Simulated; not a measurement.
# Timings for NiSi3: PBE and r²SCAN

The system is a crystal of composition NiSi3. A run at the r²SCAN level (4 atoms, 12×12×12 k mesh) needed 16 s, on 1 thread of an Arm Neoverse V1. Every run below took under a minute.

Cell: 4 atoms, space group Pm-3m, edges of 3.744 Å, angles of 90°, 13.12 Å³ per atom. Single points with forces and stress, computed with an electronic-structure code. Settings: a 12×12×12 k mesh. Hardware for each run: 1 thread of an Arm Neoverse V1.
- PBE (plane waves to 420 eV with PAW; spin-polarised; also populations): 26 s; no gap, pressure 0.0 GPa
- r²SCAN (plane waves to 500 eV with PAW; no spin polarisation): 16 s; no gap, pressure −5.0 GPa

No ratio is drawn from the two times, since the runs differ in settings.

The r²SCAN run was launched with `dft run input.yaml --threads 1 --pin off --max-ram 2560MiB --backend cpu --events-out ev --progress --plain --runs-dir out`.

Each time is the wall time of a single run on a shared host, where other jobs can slow it. The times of the program are those of a development build of December 2026. Some runs may not have reached the lowest state. The results hold for the settings shown, and need not be converged.
